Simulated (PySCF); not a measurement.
YHCl2: results and run times by method

YHCl2 has 4 atoms, and is taken here as neutral and with spin multiplicity 1. A run at the CCSD(T)/def2-TZVPP level (154 basis functions) finished in 1.8 min in PySCF, on 2 threads of an AMD EPYC 9R45 (Zen 5).

Neighbour distances: Y–Cl 2.44 Å, Y–H 1.97 Å. Single points, run with PySCF 2.14.0. Settings: def2-TZVPP (154 functions); density fitting; core potential. Each one ran with 2 threads of an AMD EPYC 9R45 (Zen 5).

Method     Energy (hartree)  Correlation energy (hartree)  HOMO–LUMO gap (eV)  Dipole (D)  Wall time  Notes
PBE-D4     −959.13152        –                             3.02                0.22        9.6 s
SVWN5      −956.41619        –                             2.89                0.26        5.4 s
r²SCAN-D4  −959.46393        –                             3.75                0.28        7.5 s
B3LYP-D4   −959.55995        –                             4.55                0.28        3.6 s
PBE0-D4    −959.19488        –                             5.11                0.34        3.3 s
ωB97M-V    −959.38645        –                             8.91                0.28        19 s
B2PLYP     −959.16833        –                             –                   –           3.6 s      10 frozen orbitals
CCSD(T)    −958.36869        −0.69312                      –                   –           1.8 min    10 frozen orbitals

At the same numerical settings on the same kind of machine, ωB97M-V took about 1.9 times as long as PBE-D4, B2PLYP about 0.38 times and CCSD(T) about 11 times. A ratio under one can come from fewer iterations or a quieter host.

The CCSD(T) run was launched with:
    python input.py

Times are wall-clock times, each measured once on a host shared with other jobs, which makes it rough. Results belong to these settings; their convergence is not shown here.
